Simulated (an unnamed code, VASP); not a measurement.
# Cd4Te3Se: results and run times by method

The system is a crystal of composition Cd4Te3Se. A run at the HSE06 level (8 atoms, 4×4×4 k mesh) needed 8.4 min in the unnamed code, on 4 threads of an Arm Neoverse V2.

Cell: 8 atoms, space group R3m, edges of 15.125 Å, angles of 17.4°, 33.60 Å³ per atom. Single points with forces, stress and bands on a path, computed with the unnamed code. Settings: no spin polarisation. Each run used 4 threads of an Arm Neoverse V2.

| Method | Basis | k mesh | Gap (eV) | Pressure (GPa) | Largest force (eV/Å) | Wall time |
| --- | --- | --- | --- | --- | --- | --- |
| PBE | PAW, 420 eV | 6×6×6 | 0.35 | 1.1 | 0.021 | 37 s |
| r²SCAN | PAW, 500 eV | 6×6×6 | 0.79 | 0.0 | 0.002 | 41 s |
| HSE06 | PAW, 420 eV | 4×4×4 | 1.17 | 0.2 | 0.033 | 8.4 min |
| PBE0 | PAW, 420 eV | 4×4×4 | 1.78 | 0.1 | 0.035 | 8.4 min |

No ratio to PBE is drawn for r²SCAN, HSE06 or PBE0, since the runs differ in settings.

Starting cell: 8 atoms, space group R3m, edges of 5.922 Å, angles of 90.1°, 25.96 Å³ per atom. Relaxation of cell and atoms, computed with VASP 6.6.1. Settings: plane waves to 550 eV with PAW (Cd, Se, Te); a 4×4×4 k mesh; no spin polarisation; r²SCAN+rVV10. Result: relaxed volume 26.68 Å³/atom, no gap.

r²SCAN+rVV10 includes a first relaxation with PBE.

The HSE06 run was launched with `dft run input.yaml --threads 4 --pin off --max-ram 5529MiB --backend cpu --events-out ev --progress --plain --runs-dir out`.

Times are wall-clock times, each measured once on a shared host, where other jobs can slow it. The unnamed code was a development build of December 2026, and later builds may differ in speed. Gaps are read on the k mesh, which can miss the band edges. Results belong to these settings; their convergence is not shown here.
